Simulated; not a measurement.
# How long does HSE06 take for K32SiF32?

The system is a supercell of composition K32SiF32 with a charge of +1 per cell. A run at the HSE06 level (65 atoms, 1×1×1 shifted k mesh) took 53 s, on one NVIDIA GB300 GPU and 8 threads of an Arm Neoverse V2. Every run below took under a minute.

Cell: 65 atoms, edges of 10.612 Å, angles of 90°, 18.39 Å³ per atom. Single point with forces, populations and analysis of states, run with an electronic-structure code. Settings: plane waves to 420 eV with PAW; a 1×1×1 shifted k mesh; spin-polarised; symmetry off. HSE06 took 53 s on one NVIDIA GB300 GPU and 8 threads of an Arm Neoverse V2. Result: gap 2.61 eV, largest force 0.209 eV/Å, net moment 1.00 μB.

Starting cell: 65 atoms, edges of 10.612 Å, angles of 90°, 18.39 Å³ per atom. Its atoms' positions may differ from those above. Relaxation of the atoms, run with an electronic-structure code. Further output: populations. Settings: plane waves to 420 eV with PAW; a 1×1×1 shifted k mesh; spin-polarised; symmetry off. PBEsol took 33 s on one NVIDIA GB300 GPU and 8 threads of an Arm Neoverse V2. Result: gap 1.20 eV, net moment 1.00 μB.

The HSE06 run was launched with `dft run in.yaml --threads 8 --pin off --max-ram 118750MiB --runs-dir r --events-out ev --progress --plain --backend cuda --devices 0,`.

Each time is the wall time of a single run on a shared host, where other jobs can slow it. Other jobs may have used the GPU too. The program was a development build of December 2026, and later builds may differ in speed. With spin, its times can include a search for a lower state. Gaps lie between the cell's highest filled and lowest empty level on the k mesh. Results belong to these settings; their convergence is not shown here.
